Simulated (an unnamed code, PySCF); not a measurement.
# Timings for C4H12N: PBE, ωB97X and more

C4H12N (SMILES CC[NH+](C)C) has 17 atoms, and is taken here with a charge of +1 and with spin multiplicity 1. A run at the ωB97X-D3(BJ)/def2-TZVP level (227 basis functions) took 10 s in PySCF, on 1 thread of an Arm Neoverse V2.

Neighbour distances: C–N 1.49 to 1.51 Å, C–C 1.51 Å, N–H 1.03 Å, C–H 1.10 Å. Single points, computed with PySCF 2.14.0 (with in-house routines). Settings: density fitting. Each one ran with 1 thread of an Arm Neoverse V2.
- BLYP-D3(BJ) (def2-TZVP, 227 functions): 20 s; energy −214.13935 hartree, HOMO–LUMO gap 8.18 eV
- PBE (def2-SVPD, 196 functions; continuum solvent, ethanol): 4.4 s; energy −213.80938 hartree, HOMO–LUMO gap 8.52 eV
- ωB97X-D3(BJ) (def2-TZVP, 227 functions): 10 s; energy −214.36300 hartree, HOMO–LUMO gap 15.13 eV

On like hardware and at like settings, ωB97X-D3(BJ)/def2-TZVP took about 0.51 times as long as BLYP-D3(BJ)/def2-TZVP. A ratio under one can come from fewer iterations or a quieter host.

Another geometry was used too. Neighbour distances: C–N 1.47 to 1.49 Å, C–C 1.52 Å, N–H 1.03 Å, C–H 1.09 Å. Single point, computed with the unnamed code. Settings: def2-SVP (130 functions); no search from other starts. r²SCAN-D4 result: energy −213.86666 hartree.

The r²SCAN-D4/def2-SVP run was launched with `dft run input.yaml --threads 2 --pin off --max-ram 4350MiB --events-out events.jsonl --progress --plain --runs-dir runs`.

Times are wall-clock times, each measured once on a host shared with other jobs, which makes it rough. The results hold for the settings shown, and need not be converged.
